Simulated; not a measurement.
# The cost of calculations on GeSiH3

GeSiH3 has 5 atoms, and is taken here as neutral and with spin multiplicity 4, which need not be its ground state. A run at the CCSDT(Q)/cc-pVDZ level (60 basis functions) needed 73 s, on 1 thread of an Arm Neoverse V1. Every run below took under five minutes.

Neighbour distances: Ge–Si 2.32 Å, Ge–H 1.55 Å, Si–H 1.52 Å. Single points, run with an electronic-structure code. Each one ran with 1 thread of an Arm Neoverse V1.

| Method | Basis | Energy (hartree) | Correlation energy (hartree) | Wall time | Notes |
| --- | --- | --- | --- | --- | --- |
| LDA | cc-pVDZ (60 functions) | −2363.73758 | – | 1.3 s | unrestricted |
| PBE | cc-pVDZ (60 functions) | −2367.62790 | – | 2.5 s | unrestricted |
| r²SCAN | cc-pVDZ (60 functions) | −2368.06414 | – | 7.5 s | unrestricted |
| HF | cc-pVDZ (60 functions) | −2365.88167 | – | 3.8 s | unrestricted |
| B3LYP | cc-pVDZ (60 functions) | −2368.16149 | – | 3.6 s | unrestricted |
| PBE0 | cc-pVDZ (60 functions) | −2367.71533 | – | 3.6 s | unrestricted |
| ωB97M-V | cc-pVDZ (60 functions) | −2367.94221 | – | 18 s | unrestricted |
| PBE-QIDH | cc-pVDZ (60 functions) | −2367.22987 | – | 4.3 s | 19 frozen orbitals; unrestricted |
| MP2 | 6-31G (48 functions) | −2365.80991 | −0.28637 | 4.1 s | no frozen orbitals; unrestricted; also forces |
| RPA@PBE | cc-pVDZ (60 functions) | −2366.17203 | −0.32169 | 3.8 s | 19 frozen orbitals; unrestricted |
| CCSD(T) | cc-pVDZ (60 functions) | −2366.07028 | −0.18861 | 5.5 s | 19 frozen orbitals; unrestricted |
| CCSDT | 6-31G (48 functions) | −2365.62808 | −0.10759 | 8.5 s | 19 frozen orbitals; restricted open-shell |
| CCSDT(Q) | cc-pVDZ (60 functions) | −2366.07178 | −0.19011 | 73 s | 19 frozen orbitals; unrestricted |

No ratio to PBE/cc-pVDZ is drawn for the higher levels, because of different settings or searches for a lower state. CCSDT(Q)/cc-pVDZ lies 1.50 millihartree below CCSD(T)/cc-pVDZ. A busy host probably lengthened the run of HF/cc-pVDZ.

The CCSDT(Q)/cc-pVDZ run was launched with `dft run in.yaml --threads 1 --pin off --events-out ev --progress --plain --max-ram 2393MiB`.

Times are wall-clock times, each measured once on a shared host, where other jobs can slow it. The program was a development build of December 2026, and later builds may differ in speed. Unless noted, its times include a search for a lower state from other starts. The results hold for the settings shown, and need not be converged.
